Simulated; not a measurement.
# How long does r²SCAN take for B2H2F?

B2H2F has 5 atoms, and is taken here with a charge of −1 and with spin multiplicity 1. A run at the r²SCAN-D4/def2-SVPD level (79 basis functions) took 0.91 s, on 2 threads of an Arm Neoverse V1.

Neighbour distances: B–F 1.58 to 1.71 Å, B–B 1.63 Å, B–H 1.24 Å. Single points, computed with an electronic-structure code. Each one ran with 2 threads of an Arm Neoverse V1.
- r²SCAN-D4 (def2-SVPD, 79 functions; no search from other starts): 0.91 s; energy −150.47394 hartree
- HF (STO-3G, 17 functions): 0.06 s; energy −147.65127 hartree

No cost ratio is given, since the runs differ in settings.

The r²SCAN-D4/def2-SVPD run was launched with `dft run input.yaml --threads 2 --pin off --max-ram 4350MiB --events-out events.jsonl --progress --plain --runs-dir runs`.

Each time is the wall time of a single run on a shared host, where other jobs can slow it. The times of the program are those of a development build of December 2026. Unless noted, its times include a search for a lower state from other starts. Results belong to these settings; their convergence is not shown here.
